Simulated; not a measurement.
Timings for C4H9CuS2: PBE, PBE0 and more

C4H9CuS2 has 16 atoms, and is taken here with a charge of −1 and with spin multiplicity 2. A run at the PBE0-D4/def2-TZVPD level (369 basis functions) took 3.1 min, on 4 threads of an Arm Neoverse V2. Every run below took under five minutes.

Neighbour distances include: Cu–S 2.15 to 2.24 Å, C–S 1.86 to 1.87 Å, C–C 1.53 to 1.54 Å, S–H 1.36 Å. Single points, computed with an electronic-structure code. Settings: def2-TZVPD (369 functions); unrestricted; no search from other starts. Each one ran with 4 threads of an Arm Neoverse V2.

Method   Energy (hartree)  Wall time  Notes
PBE-D4   −2594.11716       36 s       started from an earlier run
LC-ωPBE  −2594.34688       64 s       started from an earlier run
PBE0-D4  −2594.19220       3.1 min

No ratio to PBE-D4 is drawn for LC-ωPBE or PBE0-D4, because of different settings or a start from an earlier run. The highest filled level lies above zero in at least one run, where the extra charge is then held only by the finite basis.

The PBE0-D4 run was launched with:
    dft run in.yaml --threads 4 --pin off --events-out ev --progress --plain --max-ram 8704MiB

Times are wall-clock times, each measured once on a host shared with other jobs, which makes it rough. The program was a development build of December 2026, and later builds may differ in speed. Results belong to these settings; their convergence is not shown here.
